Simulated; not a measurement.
# Timings for CH3BSi2: PBE, CCSD(T) and more

CH3BSi2 has 7 atoms, and is taken here as neutral and with spin multiplicity 1. A run at the CCSD(T)/def2-TZVPP level (188 basis functions) took 37 s, on 2 threads of an Arm Neoverse V1. Every run below took under a minute.

Neighbour distances include: Si–Si 2.22 Å, Si–C 2.01 to 2.21 Å, B–Si 1.90 Å, B–C 1.57 Å. Single points, computed with an electronic-structure code. Settings: def2-TZVPP (188 functions). Each one ran with 2 threads of an Arm Neoverse V1.

| Method | Energy (hartree) | Correlation energy (hartree) | HOMO–LUMO gap (eV) | Wall time | Notes |
| --- | --- | --- | --- | --- | --- |
| PBE-D4 | −643.29678 | – | – | 2.7 s |  |
| r²SCAN-D4 | −643.57715 | – | – | 5.5 s |  |
| B3LYP-D4 | −643.72244 | – | – | 3.3 s |  |
| PBE0-D4 | −643.35063 | – | 3.75 | 3.5 s |  |
| ωB97M-V | −643.59903 | – | – | 12 s |  |
| CCSD(T) | −642.61412 | −0.55485 | – | 37 s | 12 frozen orbitals |

With matching settings and hardware, r²SCAN-D4 took about 2.1 times as long as PBE-D4, ωB97M-V about 4.5 times and CCSD(T) about 14 times.

The CCSD(T) run was launched with `dft run in.yaml --threads 2 --pin off --events-out ev --progress --plain --max-ram 4352MiB`.

Times are wall-clock times, each measured once on a shared host, where other jobs can slow it. The times of the program are those of a development build of December 2026. Unless noted, its times include a search for a lower state from other starts. The results hold for the settings shown, and need not be converged.
